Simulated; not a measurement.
# CH4Cl2GaN: results and run times by method

CH4Cl2GaN (SMILES C[NH][Ga]([Cl])[Cl]) has 9 atoms, and is taken here as neutral and with spin multiplicity 1. A run at the CCSD(T)/def2-TZVPP level (250 basis functions) needed 3.0 min, on 4 threads of an Arm Neoverse V2.

Neighbour distances include: Ga–Cl 2.13 Å, Ga–N 1.79 Å, C–N 1.45 Å, N–H 1.01 Å. Single points, computed with an electronic-structure code. Each one ran with 4 threads of an Arm Neoverse V2.

| Method | Basis | Energy (hartree) | Correlation energy (hartree) | HOMO–LUMO gap (eV) | Dipole (D) | Wall time | Notes |
| --- | --- | --- | --- | --- | --- | --- | --- |
| BLYP-D4 | def2-TZVPP (250 functions) | −2940.75314 | – | 4.02 | – | 2.0 s |  |
| revPBE-D4 | def2-TZVPP (250 functions) | −2940.39471 | – | 4.16 | – | 2.0 s |  |
| B97M-V | def2-TZVPP (250 functions) | −2940.09978 | – | 4.63 | – | 9.0 s |  |
| r²SCAN-D4 | def2-TZVPP (250 functions) | −2940.59433 | – | 4.66 | 2.79 | 4.7 s | also forces |
| HSE06-D4 | def2-TZVPP (250 functions) | −2940.03555 | – | 5.59 | – | 3.8 s |  |
| LC-ωPBE | def2-TZVPP (250 functions) | −2940.15871 | – | 11.49 | – | 2.5 s |  |
| PBE0-D4 | def2-TZVPP (250 functions) | −2940.05689 | – | 6.37 | – | 4.0 s |  |
| PBE-QIDH | def2-TZVPP (250 functions) | −2939.53810 | – | – | – | 5.5 s | 21 frozen orbitals |
| MP2 | def2-QZVPP (463 functions) | −2938.46227 | −1.29340 | – | – | 20 s | 21 frozen orbitals |
| RPA@PBE | def2-TZVPP (250 functions) | −2938.59342 | −1.56944 | – | – | 4.6 s | 21 frozen orbitals |
| CCSD(T) | def2-TZVPP (250 functions) | −2938.16365 | −1.06489 | – | – | 3.0 min | 21 frozen orbitals |

At the same numerical settings on the same kind of machine, PBE-QIDH/def2-TZVPP took about 2.7 times as long as BLYP-D4/def2-TZVPP, RPA@PBE/def2-TZVPP about 2.3 times and CCSD(T)/def2-TZVPP about 90 times. No ratio to BLYP-D4/def2-TZVPP is drawn for r²SCAN-D4/def2-TZVPP or MP2/def2-QZVPP, since the runs differ in settings.

The CCSD(T)/def2-TZVPP run was launched with `dft run in.yaml --threads 4 --pin off --events-out ev --progress --plain --max-ram 10444MiB`.

Times are wall-clock times, each measured once on a shared host, where other jobs can slow it. The times of the program are those of a development build of December 2026. Unless noted, its times include a search for a lower state from other starts. Results belong to these settings; their convergence is not shown here.
